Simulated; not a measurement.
# CHILiSi at 6 levels of theory: results, times and hardware

CHILiSi has 5 atoms, and is taken here with a charge of +1 and with spin multiplicity 1. A run at the CCSD(T)/def2-TZVPP level (156 basis functions) finished in 48 s, on 2 threads of an Arm Neoverse V1.

Neighbour distances include: C–I 2.02 Å, Si–C 1.67 Å, Li–Si 2.75 Å, Li–C 2.10 Å. Single points, run with an electronic-structure code. Settings: def2-TZVPP (156 functions); core potential. Each run used 2 threads of an Arm Neoverse V1.
- PBE-D4: 2.4 s; energy −632.87144 hartree
- r²SCAN-D4: 5.5 s; energy −633.15331 hartree
- B3LYP-D4: 3.5 s; energy −633.22031 hartree
- PBE0-D4: 3.0 s; energy −632.91842 hartree, HOMO–LUMO gap 4.60 eV
- ωB97M-V: 11 s; energy −633.03385 hartree
- CCSD(T) (10 frozen orbitals): 48 s; energy −631.97737 hartree, correlation energy −0.81996 hartree

On like hardware and at like settings, r²SCAN-D4 took about 2.3 times as long as PBE-D4, ωB97M-V about 4.5 times and CCSD(T) about 20 times.

The CCSD(T) run was launched with `dft run in.yaml --threads 2 --pin off --events-out ev --progress --plain --max-ram 4352MiB`.

Each time is the wall time of a single run on a host shared with other jobs, which makes it rough. The times of the program are those of a development build of December 2026. Unless noted, its times include a search for a lower state from other starts. Results belong to these settings; their convergence is not shown here.
